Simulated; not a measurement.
Si3H3O at 2 levels of theory: results, times and hardware

Si3H3O (SMILES [Si]#[Si]O[SiH3]) has 7 atoms, and is taken here as neutral and with spin multiplicity 2. A run at the r²SCAN-D4/def2-SVP level (83 basis functions) finished in 4.5 s, on 2 threads of an AMD EPYC 7R43 (Zen 3).

Neighbour distances: Si–Si 2.23 Å, Si–O 1.59 to 1.70 Å, Si–H 1.46 to 1.47 Å. Single points, run with an electronic-structure code. Settings: unrestricted. Hardware for each run: 2 threads of an AMD EPYC 7R43 (Zen 3).

Method     Basis                    Energy (hartree)  Wall time  Notes
r²SCAN-D4  def2-SVP (83 functions)  −944.97926        4.5 s      no search from other starts
HF         STO-3G (35 functions)    −932.26825        1.8 s

No ratio is drawn from the two times, since the runs differ in settings. ⟨S²⟩ of the unrestricted determinant reaches 1.40, against 0.75 for a pure spin state.

The r²SCAN-D4/def2-SVP run was launched with:
    dft run input.yaml --threads 2 --pin off --max-ram 4350MiB --events-out events.jsonl --progress --plain --runs-dir runs

Times are wall-clock times, each measured once on a host shared with other jobs, which makes it rough. The times of the program are those of a development build of December 2026. Unless noted, its times include a search for a lower state from other starts. Results belong to these settings; their convergence is not shown here.
